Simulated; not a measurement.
# C4Sn at 4 levels of theory: results, times and hardware

C4Sn has 5 atoms, and is taken here with a charge of +1 and with spin multiplicity 2. A run at the CCSD(T)/def2-TZVPP level (174 basis functions) finished in 4.2 min, on 4 threads of an Arm Neoverse V1, building on an earlier run.

Neighbour distances: Sn–C 1.98 Å, C–C 1.27 to 1.31 Å. Single points, computed with an electronic-structure code. Settings: unrestricted; no search from other starts; core potential. Hardware for each run: 4 threads of an Arm Neoverse V1.
- PBE-D4 (def2-TZVP, 174 functions; started from an earlier run): 11 s; energy −366.07408 hartree
- r²SCAN-D4 (def2-TZVP, 174 functions; started from an earlier run): 39 s; energy −366.24572 hartree
- PBE0-D4 (def2-TZVP, 174 functions): 9.5 s; energy −366.06697 hartree
- CCSD(T) (def2-TZVPP, 174 functions; 8 frozen orbitals; started from an earlier run): 4.2 min; energy −365.25819 hartree, correlation energy −0.84760 hartree

No ratio to PBE-D4/def2-TZVP is drawn for r²SCAN-D4/def2-TZVP, PBE0-D4/def2-TZVP or CCSD(T)/def2-TZVPP, because of different settings or a start from an earlier run. ⟨S²⟩ of the unrestricted determinant reaches 1.50, against 0.75 for a pure spin state. The T1 diagnostic reaches 0.059, so coupled cluster is less dependable here than usual.

The CCSD(T)/def2-TZVPP run was launched with `dft run in.yaml --threads 4 --pin off --events-out ev --progress --plain --max-ram 4787MiB`.

Each time is the wall time of a single run on a shared host, where other jobs can slow it. The program was a development build of December 2026, and later builds may differ in speed. The results hold for the settings shown, and need not be converged.
